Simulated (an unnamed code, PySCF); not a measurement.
# How long does CCSD(T) take for C5H11Al?

C5H11Al (SMILES [CH3][Al]1[CH2]CC[CH2]1) has 17 atoms, and is taken here as neutral and with spin multiplicity 1. A run at the CCSD(T)/def2-SVP level (143 basis functions) finished in 23 s in the unnamed code, on 4 threads of an Arm Neoverse V1.

Neighbour distances: Al–C 1.96 to 1.98 Å, C–C 1.55 Å, C–H 1.10 to 1.11 Å. Single points, computed with the unnamed code. Each one ran with 4 threads of an Arm Neoverse V1.

| Method | Basis | Energy (hartree) | Correlation energy (hartree) | Wall time | Notes |
| --- | --- | --- | --- | --- | --- |
| MP2 | def2-TZVPP (351 functions) | −438.68801 | −0.94967 | 9.0 s | 10 frozen orbitals |
| CCSD(T) | def2-SVP (143 functions) | −438.31946 | −0.87610 | 23 s | 10 frozen orbitals |

No cost ratio is given, since the runs differ in settings.

Another geometry was used too. Neighbour distances: Al–C 1.96 to 1.97 Å, C–C 1.54 Å, C–H 1.10 to 1.11 Å. NMR calculation, computed with PySCF 2.14.0 (with in-house routines). Settings: pcSseg-1 (164 functions); density fitting; continuum solvent, water; PBE0. Result: mean C shielding 171.4 ppm, mean H shielding 30.74 ppm, HOMO–LUMO gap 6.58 eV.

Another geometry was used too. Neighbour distances: Al–C 1.98 to 2.01 Å, C–C 1.54 Å, C–H 1.09 to 1.10 Å. Single point, run with the unnamed code. Settings: def2-SVP (143 functions); no search from other starts. r²SCAN-D4 took 2.2 s on 4 threads of an Arm Neoverse V1. Result: energy −439.21247 hartree.

The CCSD(T)/def2-SVP run was launched with `dft run input.yaml --threads 4 --pin off --max-ram 7830MiB --events-out events.jsonl --progress --plain --runs-dir runs`.

Each time is the wall time of a single run on a host shared with other jobs, which makes it rough. The times of the unnamed code are those of a development build of December 2026. Unless noted, its times include a search for a lower state from other starts. The results hold for the settings shown, and need not be converged.
